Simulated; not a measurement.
# RuB2N3 at 2 levels of theory: results, times and hardware

The system is a crystal of composition RuB2N3. A run at the r²SCAN level (6 atoms, 12×12×4 k mesh) needed 19 s, on 1 thread of an Arm Neoverse V2. Every run below took under five minutes.

Cell: 6 atoms, space group P3m1, edges of 2.646, 2.646 and 7.473 Å, angles of 90°, 90° and 120°, 7.55 Å³ per atom. Single points with forces and stress, computed with an electronic-structure code. Settings: a 12×12×4 k mesh; no spin polarisation. Each run used 1 thread of an Arm Neoverse V2.
- PBE (plane waves to 420 eV with PAW; also bands on a path, DOS, Bader charges, populations and fields on a grid): 82 s; no gap, pressure 0.0 GPa, largest force 0.002 eV/Å
- r²SCAN (plane waves to 500 eV with PAW): 19 s; no gap, pressure −5.0 GPa, largest force 0.194 eV/Å

No ratio is drawn from the two times, since the runs differ in settings.

The r²SCAN run was launched with `dft run input.yaml --threads 1 --pin off --max-ram 2560MiB --backend cpu --events-out ev --progress --plain --runs-dir out`.

Times are wall-clock times, each measured once on a shared host, where other jobs can slow it. The program was a development build of December 2026, and later builds may differ in speed. The results hold for the settings shown, and need not be converged.
